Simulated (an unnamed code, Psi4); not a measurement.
# How long does full CI take for SbClF?

SbClF (SMILES [F][Sb][Cl]) has 3 atoms, and is taken here as neutral and with spin multiplicity 2. A run at the full CI/STO-3G level (41 basis functions) needed 1.3 s in the unnamed code, on 1 thread of an Arm Neoverse V1. Every run below took under five minutes.

Neighbour distances: Sb–Cl 2.33 Å, Sb–F 1.91 Å. Single points, run with the unnamed code. Settings: STO-3G (41 functions); unrestricted. Hardware for each run: 1 thread of an Arm Neoverse V1.

| Method | Energy (hartree) | Correlation energy (hartree) | Wall time | Notes |
| --- | --- | --- | --- | --- |
| PBE | −6806.12663 | – | 3.9 s |  |
| SVWN5 | −6798.99794 | – | 1.9 s |  |
| r²SCAN | −6807.19937 | – | 11 s |  |
| HF | −6804.01274 | – | 1.2 s |  |
| B3LYP | −6807.02018 | – | 4.2 s |  |
| PBE0 | −6806.54827 | – | 3.9 s |  |
| ωB97M-V | −6807.20278 | – | 41 s |  |
| B2PLYP | −6806.28623 | – | 4.5 s | 24 frozen orbitals |
| MP2 | −6804.05574 | −0.04299 | 0.89 s | 24 frozen orbitals |
| RPA@PBE | −6804.11448 | −0.14331 | 3.9 s | 24 frozen orbitals |
| CCSD(T) | −6804.07349 | −0.06075 | 1.2 s | 24 frozen orbitals |
| CCSDT | −6804.07481 | −0.06206 | 2.0 s | 24 frozen orbitals |
| CCSDT(Q) | −6804.07518 | −0.06244 | 3.3 s | 24 frozen orbitals |
| full CI | −6804.07496 | – | 1.3 s | 24 frozen orbitals |

No ratio to PBE is drawn for the higher levels, because of different settings or searches for a lower state. CCSDT(Q) lies 1.69 millihartree below CCSD(T).

The geometry is the same as above. Single points, computed with Psi4 1.11. Settings: unrestricted; core potential.

| Method | Basis | Energy (hartree) | Correlation energy (hartree) | Dipole (D) | Notes |
| --- | --- | --- | --- | --- | --- |
| r²SCAN | def2-SVP (58 functions) | −800.13220 | – | 2.85 |  |
| HF | def2-SVP (58 functions) | −798.01512 | – | 3.53 |  |
| ωB97M-V | def2-SVP (58 functions) | −800.02331 | – | 3.02 |  |
| DSD-PBEP86 | def2-SVP (58 functions) | −799.12865 | – | – | 10 frozen orbitals; density fitting for correlation |
| MP2 | def2-SVPD (82 functions) | −798.48255 | −0.44407 | – | 10 frozen orbitals |
| MP3 | def2-SVP (58 functions) | −798.43900 | −0.42388 | – | 10 frozen orbitals |
| CCSD | LANL2DZ (25 functions) | −119.62405 | −0.19039 | – | no frozen orbitals; Cartesian functions |

No ratio to r²SCAN/def2-SVP is drawn for the higher levels, because of different hardware or settings or possibly different loads on the hosts.

The full CI/STO-3G run was launched with `dft run molecule.yaml --threads 1 --pin off --max-ram 2610MiB --events-out events.jsonl --progress --plain --runs-dir runs`.

Times are wall-clock times, each measured once on a shared host, where other jobs can slow it. The times of the unnamed code are those of a development build of December 2026. Unless noted, its times include a search for a lower state from other starts. Results belong to these settings; their convergence is not shown here.
